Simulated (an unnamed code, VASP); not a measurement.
# Ge7Si57 at 2 levels of theory: results, times and hardware

The system is a supercell of composition Ge7Si57. A relaxation of the atoms and part of the cell at the r²SCAN level (64 atoms, 2×2×2 shifted k mesh) needed 2.3 min in the unnamed code, on 8 threads of an Intel Xeon Platinum 8488C (Sapphire Rapids).

Starting cell: 64 atoms, edges of 10.888 Å, angles of 90°, 20.17 Å³ per atom. Relaxation of the atoms and part of the cell, computed with the unnamed code. Settings: plane waves to 500 eV with PAW; a 2×2×2 shifted k mesh; no spin polarisation. r²SCAN took 2.3 min on 8 threads of an Intel Xeon Platinum 8488C (Sapphire Rapids). Result: relaxed volume 20.41 Å³/atom, gap 1.34 eV.

Another structure of this composition, at the start: 64 atoms, edges of 10.870 Å, angles of 90°, 20.07 Å³ per atom. Relaxation of cell and atoms, run with VASP 6.6.1. Settings: plane waves to 420 eV with PAW (Ge, Si); a 2×2×2 k mesh; no spin polarisation; PBEsol. Result: relaxed volume 20.37 Å³/atom, gap 0.45 eV.

The r²SCAN run was launched with `dft run input.yaml --threads 8 --pin off --max-ram 20480MiB --backend cpu --events-out ev --progress --plain --runs-dir out`.

Times are wall-clock times, each measured once on a shared host, where other jobs can slow it. The times of the unnamed code are those of a development build of December 2026. Gaps lie between the cell's highest filled and lowest empty level on the k mesh. Results belong to these settings; their convergence is not shown here.
